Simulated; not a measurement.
# CH4AlMg: results and run times by method

CH4AlMg has 7 atoms, and is taken here with a charge of −1 and with spin multiplicity 1. A run at the CCSD(T)/def2-TZVPPD level (188 basis functions) needed 59 s, on 2 threads of an Arm Neoverse V1. Every run below took under a minute.

Neighbour distances include: Mg–Al 2.60 Å, Mg–C 1.98 Å, Al–H 1.63 to 1.78 Å, Mg–H 1.97 Å. Single points, computed with an electronic-structure code. Settings: def2-TZVPPD (188 functions). Each one ran with 2 threads of an Arm Neoverse V1.
- PBE-D4: 3.1 s; energy −482.64668 hartree
- r²SCAN-D4: 6.0 s; energy −482.87745 hartree
- B3LYP-D4: 3.6 s; energy −483.01706 hartree
- PBE0-D4: 3.0 s; energy −482.68271 hartree, HOMO–LUMO gap 1.64 eV
- ωB97M-V: 12 s; energy −482.88536 hartree
- CCSD(T) (7 frozen orbitals): 59 s; energy −482.17186 hartree, correlation energy −0.55713 hartree

On like hardware and at like settings, r²SCAN-D4 took about 1.9 times as long as PBE-D4, ωB97M-V about 3.7 times and CCSD(T) about 19 times.

The CCSD(T) run was launched with `dft run in.yaml --threads 2 --pin off --events-out ev --progress --plain --max-ram 4352MiB`.

Times are wall-clock times, each measured once on a host shared with other jobs, which makes it rough. The times of the program are those of a development build of December 2026. Unless noted, its times include a search for a lower state from other starts. Results belong to these settings; their convergence is not shown here.
